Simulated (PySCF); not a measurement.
# The cost of calculations on C2H11AlOSSi

C2H11AlOSSi (SMILES C[S+]([AlH3-])CO[SiH3]) has 17 atoms, and is taken here as neutral and with spin multiplicity 1. An NMR calculation at the PBE0/pcSseg-1 level (178 basis functions) needed 67 s in PySCF, on 1 thread of an Intel Xeon at 2.5 GHz. Every run below took under five minutes.

Neighbour distances include: Al–S 2.46 Å, C–S 1.81 to 1.84 Å, Si–O 1.64 Å, C–O 1.36 Å. NMR calculation with field gradients, run with PySCF 2.14.0 (with in-house routines). Settings: pcSseg-1 (178 functions); density fitting. PBE0 took 67 s on 1 thread of an Intel Xeon at 2.5 GHz. Result: mean C shielding 138.6 ppm, mean H shielding 27.59 ppm, HOMO–LUMO gap 7.28 eV.

Another geometry was used too. Neighbour distances include: Al–S 2.48 Å, C–S 1.81 to 1.84 Å, Si–O 1.69 Å, C–O 1.37 Å. TDDFT calculation with polarisability, computed with PySCF 2.14.0 (with in-house routines). Settings: def2-SVPD (226 functions); density fitting; continuum solvent, acetone. CAM-B3LYP (6 singlets) took 48 s on 1 thread of an Arm Neoverse V1. Result: lowest singlet excitation 6.67 eV, HOMO–LUMO gap 10.15 eV.

Each time is the wall time of a single run on a shared host, where other jobs can slow it. Results belong to these settings; their convergence is not shown here.
